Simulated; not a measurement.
# The cost of calculations on NaSi71N96H

The system is a supercell of composition NaSi71N96H. A run at the r²SCAN level (169 atoms, 1×1×1 k mesh) finished in 79 s, on 8 threads of an Intel Xeon at 2.5 GHz (Skylake/Cascade Lake).

Cell: 169 atoms, edges of 13.273, 13.273 and 11.705 Å, angles of 90°, 90° and 120°, 10.57 Å³ per atom. Single points with forces, run with an electronic-structure code. Settings: a 1×1×1 k mesh; no spin polarisation.
- PBE (plane waves to 420 eV with PAW (an earlier set); started from an earlier run): 3.6 s on one NVIDIA H100 GPU and 4 threads of an AMD EPYC 7R13 (Zen 3); gap 0.04 eV, largest force 0.023 eV/Å
- r²SCAN (plane waves to 500 eV with PAW (an earlier set)): 79 s on 8 threads of an Intel Xeon at 2.5 GHz (Skylake/Cascade Lake); gap 0.05 eV, largest force 0.352 eV/Å
- r²SCAN (plane waves to 500 eV with PAW (an earlier set)): 8.9 s on one NVIDIA H100 GPU and 4 threads of an AMD EPYC 7R13 (Zen 3); gap 0.05 eV, largest force 0.352 eV/Å

No ratio to PBE is drawn for r²SCAN (CPU) or r²SCAN (GPU), since the runs differ in hardware or settings.

The r²SCAN (CPU) run was launched with `dft run input.yaml --threads 8 --pin off --max-ram 19783MiB --backend cpu --events-out ev --progress --plain --runs-dir out`.

Each time is the wall time of a single run on a host shared with other jobs, which makes it rough. Other jobs may have used the GPU too. The times of the program are those of a development build of December 2026. Gaps lie between the cell's highest filled and lowest empty level on the k mesh. The results hold for the settings shown, and need not be converged.
